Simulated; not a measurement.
# CaSi15C15 at 3 levels of theory: results, times and hardware

The system is a supercell of composition CaSi15C15 with a charge of +1 per cell. A run at the HSE06 level (31 atoms, 1×1×1 shifted k mesh) took 36 s, on 8 threads of an Arm Neoverse V1, building on an earlier run. Every run below took under a minute.

Cell: 31 atoms, edges of 7.586 Å, angles of 109.5°, 10.84 Å³ per atom. Single points with forces, computed with an electronic-structure code. Settings: a 1×1×1 shifted k mesh; spin-polarised; total moment held. Each one ran with 8 threads of an Arm Neoverse V1.

| Method | Basis | Gap (eV) | Largest force (eV/Å) | Net moment (μB) | Wall time | Notes |
| --- | --- | --- | --- | --- | --- | --- |
| PBE | PAW (an earlier set), 550 eV | 0.16 | 0.025 | 1.00 | 8.6 s |  |
| r²SCAN | PAW (an earlier set), 500 eV | 0.43 | 0.224 | 1.00 | 13 s |  |
| HSE06 | PAW (an earlier set), 420 eV | – | 0.378 | – | 36 s | started from an earlier run; also populations, field gradients and analysis of states |

No ratio to PBE is drawn for r²SCAN or HSE06, since the runs differ in settings. At one k point in this cell, the results of HSE06 may be off.

The HSE06 run was launched with `dft run input.yaml --threads 8 --pin off --max-ram 19783MiB --backend cpu --events-out ev --progress --plain --runs-dir out`.

Each time is the wall time of a single run on a shared host, where other jobs can slow it. The program was a development build of December 2026, and later builds may differ in speed. With spin, its times can include a search for a lower state. Gaps lie between the cell's highest filled and lowest empty level on the k mesh. The 1×1×1 mesh is coarse, and a denser one would cost more. The results hold for the settings shown, and need not be converged.
